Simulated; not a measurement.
What PBE and CCSD(T) cost for C3H8OSi

C3H8OSi (SMILES CC1(O)C[SiH2]1) has 13 atoms, and is taken here as neutral and with spin multiplicity 1. A run at the CCSD(T)/def2-TZVPP level (278 basis functions) took 3.5 min, on 4 threads of an Arm Neoverse V2. Every run below took under five minutes.

Neighbour distances include: Si–C 1.86 to 1.88 Å, C–O 1.41 Å, C–C 1.50 to 1.53 Å, Si–H 1.48 Å. Single points, run with an electronic-structure code. Each one ran with 4 threads of an Arm Neoverse V2.

Method     Basis                       Energy (hartree)  Correlation energy (hartree)  HOMO–LUMO gap (eV)  Dipole (D)  Wall time  Notes
PBE-D4     def2-TZVPP (278 functions)  −483.50067        –                             4.53                1.19        3.0 s      also forces
r²SCAN-D4  def2-TZVPP (278 functions)  −483.75113        –                             5.02                1.25        5.5 s      also forces
PBE0-D4    def2-TZVPP (278 functions)  −483.54615        –                             6.48                –           3.6 s
ωB97M-V    def2-TZVPP (278 functions)  −483.77399        –                             10.26               1.40        11 s       also forces
ωB97X-V    def2-TZVPP (278 functions)  −483.78175        –                             10.66               –           8.0 s
B2PLYP     def2-TZVPP (278 functions)  −483.59941        –                             –                   –           6.5 s      9 frozen orbitals
MP2        def2-QZVPP (538 functions)  −483.04269        −0.94184                      –                   –           28 s       9 frozen orbitals
CCSD(T)    def2-TZVPP (278 functions)  −483.04650        −0.96369                      –                   –           3.5 min    9 frozen orbitals

On like hardware and at like settings, r²SCAN-D4/def2-TZVPP took about 1.8 times as long as PBE-D4/def2-TZVPP, and ωB97M-V/def2-TZVPP about 3.6 times. No ratio to PBE-D4/def2-TZVPP is drawn for the other higher levels, since the runs differ in settings.

The CCSD(T)/def2-TZVPP run was launched with:
    dft run in.yaml --threads 4 --pin off --events-out ev --progress --plain --max-ram 10444MiB

Each time is the wall time of a single run on a shared host, where other jobs can slow it. The times of the program are those of a development build of December 2026. Unless noted, its times include a search for a lower state from other starts. The results hold for the settings shown, and need not be converged.
